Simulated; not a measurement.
# How long does HSE06 take for MgGa32As32?

The system is a supercell of composition MgGa32As32 with a charge of +2 per cell. A run at the HSE06 level (65 atoms, 1×1×1 shifted k mesh) finished in 78 s, on one NVIDIA H100 GPU and 4 threads of an AMD EPYC 7R13 (Zen 3). Every run below took under five minutes.

Cell: 65 atoms, edges of 11.320 Å, angles of 90°, 22.32 Å³ per atom. Single point with forces, populations and analysis of states, run with an electronic-structure code. Settings: plane waves to 420 eV with PAW; a 1×1×1 shifted k mesh; no spin polarisation; symmetry off. HSE06 took 78 s on one NVIDIA H100 GPU and 4 threads of an AMD EPYC 7R13 (Zen 3). Result: largest force 0.155 eV/Å.

At one k point in this cell, the results of HSE06 may be off.

Starting cell: 65 atoms, edges of 11.320 Å, angles of 90°, 22.32 Å³ per atom. Its atoms' positions may differ from those above. Relaxation of the atoms, run with an electronic-structure code. Further output: populations. Settings: plane waves to 420 eV with PAW; a 1×1×1 shifted k mesh; no spin polarisation; symmetry off. PBEsol took 9.2 s on one NVIDIA H100 GPU and 4 threads of an AMD EPYC 7R13 (Zen 3). Result: gap 1.22 eV.

The HSE06 run was launched with `dft run in.yaml --threads 4 --pin off --max-ram 38950MiB --runs-dir r --events-out ev --progress --plain --backend cuda --devices 0, --max-vram 37GiB`.

Times are wall-clock times, each measured once on a host shared with other jobs, which makes it rough. Other jobs may have used the GPU too. The program was a development build of December 2026, and later builds may differ in speed. Gaps lie between the cell's highest filled and lowest empty level on the k mesh. The results hold for the settings shown, and need not be converged.
